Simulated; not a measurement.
# The cost of calculations on LiGaNO

LiGaNO has 4 atoms, and is taken here with a charge of +1 and with spin multiplicity 1. A run at the PBE0/def2-TZVPD level (148 basis functions) took 72 s, on 1 thread of an Intel Xeon at 2.5 GHz (Skylake/Cascade Lake). Every run below took under five minutes.

Neighbour distances: Ga–N 2.12 Å, N–O 1.25 Å, Li–O 1.68 Å. Single points, run with an electronic-structure code. Each run used 1 thread of an Intel Xeon at 2.5 GHz (Skylake/Cascade Lake).

| Method | Basis | Energy (hartree) | Wall time | Notes |
| --- | --- | --- | --- | --- |
| r²SCAN-D4 | def2-SVP (69 functions) | −2061.62580 | 23 s | no search from other starts |
| HF | STO-3G (33 functions) | −2035.56496 | 7.9 s |  |

No ratio is drawn from the two times, since the runs differ in settings. A busy host probably lengthened the run of HF/STO-3G.

Another geometry was used too. Neighbour distances: Ga–N 2.11 Å, N–O 1.21 Å, Li–O 1.75 Å. Single point, computed with an electronic-structure code. Settings: def2-TZVPD (148 functions). PBE0 took 72 s on 1 thread of an Intel Xeon at 2.5 GHz (Skylake/Cascade Lake). Result: energy −2061.69951 hartree.

The PBE0/def2-TZVPD run was launched with `dft run input.yaml --threads 1 --pin off --max-ram 2610MiB --events-out events.jsonl --progress --plain --runs-dir runs`.

Times are wall-clock times, each measured once on a host shared with other jobs, which makes it rough. The times of the program are those of a development build of December 2026. Unless noted, its times include a search for a lower state from other starts. The results hold for the settings shown, and need not be converged.
